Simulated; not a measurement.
# Li4CrO5 at 2 levels of theory: results, times and hardware

The system is a crystal of composition Li4CrO5. A run at the r²SCAN level (20 atoms, 5×5×3 k mesh) needed 41 s, on 1 thread of an Intel Xeon Platinum 8488C (Sapphire Rapids).

Cell: 20 atoms, space group C2/c, edges of 5.260, 5.260 and 7.916 Å, angles of 96.5°, 96.5° and 67.3°, 10.01 Å³ per atom. Single points with forces, stress, populations and field gradients, run with an electronic-structure code. Settings: a 5×5×3 k mesh; no spin polarisation. Hardware for each run: 1 thread of an Intel Xeon Platinum 8488C (Sapphire Rapids).

| Method | Basis | Gap (eV) | Pressure (GPa) | Largest force (eV/Å) | Wall time |
| --- | --- | --- | --- | --- | --- |
| PBE | PAW, 420 eV | 1.18 | −2.9 | 0.434 | 21 s |
| r²SCAN | PAW, 500 eV | 1.38 | −7.1 | 0.869 | 41 s |

No ratio is drawn from the two times, since the runs differ in settings.

The r²SCAN run was launched with `dft run input.yaml --threads 1 --pin off --max-ram 2560MiB --backend cpu --events-out ev --progress --plain --runs-dir out`.

Times are wall-clock times, each measured once on a shared host, where other jobs can slow it. The program was a development build of December 2026, and later builds may differ in speed. Gaps are read on the k mesh, which can miss the band edges. Results belong to these settings; their convergence is not shown here.
